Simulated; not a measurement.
Timings for CHNa: PBE, CCSD(T) and more

CHNa has 3 atoms, and is taken here as neutral and with spin multiplicity 5, which need not be its ground state. A run at the CCSD(T)/def2-QZVPP level (145 basis functions) needed 4.3 s, on 4 threads of an Arm Neoverse V2. Every run below took under ten seconds.

Neighbour distances: Na–C 2.19 Å, C–H 1.10 Å. Single points, computed with an electronic-structure code. Settings: def2-QZVPP (145 functions); unrestricted.

Method   Energy (hartree)  Correlation energy (hartree)  Wall time  Hardware                    Notes
BLYP     −200.70409        –                             2.9 s      1 thread, Arm Neoverse V2
PBE      −200.55247        –                             2.6 s      1 thread, Arm Neoverse V2
B97M-V   −200.68876        –                             9.5 s      1 thread, Arm Neoverse V2
r²SCAN   −200.68178        –                             4.8 s      1 thread, Arm Neoverse V2
HF       −200.12019        –                             1.0 s      1 thread, Arm Neoverse V2
B3LYP    −200.73753        –                             3.0 s      1 thread, Arm Neoverse V2
PBE0     −200.57679        –                             2.6 s      1 thread, Arm Neoverse V2
ωB97M-V  −200.68040        –                             9.5 s      1 thread, Arm Neoverse V2
B2PLYP   −200.56802        –                             4.3 s      1 thread, Arm Neoverse V2   6 frozen orbitals
CCSD(T)  −200.22441        −0.10420                      4.3 s      4 threads, Arm Neoverse V2  6 frozen orbitals

No ratio to PBE is drawn for the higher levels, because of different hardware or searches for a lower state.

The CCSD(T) run was launched with:
    dft run in.yaml --threads 4 --pin off --events-out ev --progress --plain --max-ram 9574MiB

Each time is the wall time of a single run on a shared host, where other jobs can slow it. The program was a development build of December 2026, and later builds may differ in speed. Unless noted, its times include a search for a lower state from other starts. The results hold for the settings shown, and need not be converged.
